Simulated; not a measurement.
# What PBE and r²SCAN cost for BaCd2S3

The system is a crystal of composition BaCd2S3. A run at the r²SCAN level (6 atoms, 8×8×8 k mesh) finished in 22 s, on 2 threads of an Arm Neoverse V2.

Cell: 6 atoms, space group I4/mmm, edges of 8.826 Å, angles of 152.1°, 152.1° and 39.8°, 25.01 Å³ per atom. Single points with forces, stress and bands on a path, computed with an electronic-structure code. Settings: an 8×8×8 k mesh; no spin polarisation. Each run used 2 threads of an Arm Neoverse V2.

| Method | Basis | Gap (eV) | Pressure (GPa) | Largest force (eV/Å) | Wall time |
| --- | --- | --- | --- | --- | --- |
| PBE | PAW, 420 eV | 0.42 | 0.9 | 0.060 | 11 s |
| r²SCAN | PAW, 500 eV | 0.91 | 0.0 | 0.003 | 22 s |

No ratio is drawn from the two times, since the runs differ in settings.

The r²SCAN run was launched with `dft run input.yaml --threads 2 --pin off --max-ram 3686MiB --backend cpu --events-out ev --progress --plain --runs-dir out`.

Each time is the wall time of a single run on a shared host, where other jobs can slow it. The times of the program are those of a development build of December 2026. Gaps are read on the k mesh, which can miss the band edges. Results belong to these settings; their convergence is not shown here.
